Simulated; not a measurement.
# What PBEsol and HSE06 cost for B107BiN108

The system is a supercell of composition B107BiN108 with a charge of +2 per cell. A run at the HSE06 level (216 atoms, 1×1×1 shifted k mesh) needed 62 s, on one NVIDIA GB200 GPU and 8 threads of an Arm Neoverse V2. Every run below took under five minutes.

Cell: 216 atoms, edges of 10.817 Å, angles of 90°, 5.86 Å³ per atom. Single point with forces, populations and analysis of states, computed with an electronic-structure code. Settings: plane waves to 420 eV with PAW; a 1×1×1 shifted k mesh; no spin polarisation; symmetry off. HSE06 took 62 s on one NVIDIA GB200 GPU and 8 threads of an Arm Neoverse V2. Result: gap 4.06 eV, largest force 0.678 eV/Å.

The forces show that the atoms are well away from equilibrium.

Starting cell: 216 atoms, edges of 10.817 Å, angles of 90°, 5.86 Å³ per atom. Its atoms' positions may differ from those above. Relaxation of the atoms, run with an electronic-structure code. Further output: populations. Settings: plane waves to 420 eV with PAW; a 1×1×1 shifted k mesh; no spin polarisation; symmetry off. PBEsol took 9.9 s on one NVIDIA GB200 GPU and 8 threads of an Arm Neoverse V2. Result: gap 2.61 eV.

The HSE06 run was launched with `dft run in.yaml --threads 8 --pin off --max-ram 118750MiB --runs-dir r --events-out ev --progress --plain --backend cuda --devices 0, --max-vram 170GiB`.

Each time is the wall time of a single run on a host shared with other jobs, which makes it rough. Other jobs may have used the GPU too. The times of the program are those of a development build of December 2026. Gaps lie between the cell's highest filled and lowest empty level on the k mesh. Results belong to these settings; their convergence is not shown here.
